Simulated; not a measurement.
# The cost of calculations on GaAl15N16

The system is a periodic cell of composition GaAl15N16. A run at the HSE06 level (32 atoms, 6×6×1 k mesh) finished in 43 s, on 16 threads of an Intel Xeon at 2.7 GHz. Every run below took under a minute.

Cell: 32 atoms, space group P3m1, edges of 3.130, 3.130 and 40.303 Å, angles of 90°, 90° and 120°, 10.68 Å³ per atom. Single points, computed with an electronic-structure code. Settings: plane waves to 420 eV with PAW (an earlier set); no spin polarisation. Hardware for each run: 16 threads of an Intel Xeon at 2.7 GHz.

| Method | k mesh | Gap (eV) | Wall time |
| --- | --- | --- | --- |
| PBE | 8×8×1 | 3.41 | 3.3 s |
| HSE06 | 6×6×1 | 4.72 | 43 s |

No cost ratio is given, since the runs differ in settings.

The HSE06 run was launched with `dft run input.yaml --threads 16 --pin off --max-ram 49152MiB --backend cpu --events-out ev --progress --plain --runs-dir out`.

Each time is the wall time of a single run on a shared host, where other jobs can slow it. The times of the program are those of a development build of December 2026. Gaps are read on the k mesh, which can miss the band edges. Results belong to these settings; their convergence is not shown here.
